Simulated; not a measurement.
# Timings for CH3FS2: HF and r²SCAN

CH3FS2 (SMILES FC[SH]=S) has 7 atoms, and is taken here as neutral and with spin multiplicity 1. A run at the r²SCAN-D4/def2-SVP level (79 basis functions) took 2.2 s, on 1 thread of an Arm Neoverse V1. Every run below took under ten seconds.

Neighbour distances include: S–S 1.94 Å, C–S 1.90 Å, C–F 1.35 Å, S–H 1.39 Å. Single points, computed with an electronic-structure code. Hardware for each run: 1 thread of an Arm Neoverse V1.

| Method | Basis | Energy (hartree) | Wall time | Notes |
| --- | --- | --- | --- | --- |
| r²SCAN-D4 | def2-SVP (79 functions) | −935.59986 | 2.2 s | no search from other starts |
| HF | STO-3G (31 functions) | −923.40588 | 0.16 s |  |

No ratio is drawn from the two times, since the runs differ in settings.

The r²SCAN-D4/def2-SVP run was launched with `dft run input.yaml --threads 1 --pin off --max-ram 2610MiB --events-out events.jsonl --progress --plain --runs-dir runs`.

Each time is the wall time of a single run on a host shared with other jobs, which makes it rough. The program was a development build of December 2026, and later builds may differ in speed. Unless noted, its times include a search for a lower state from other starts. The results hold for the settings shown, and need not be converged.
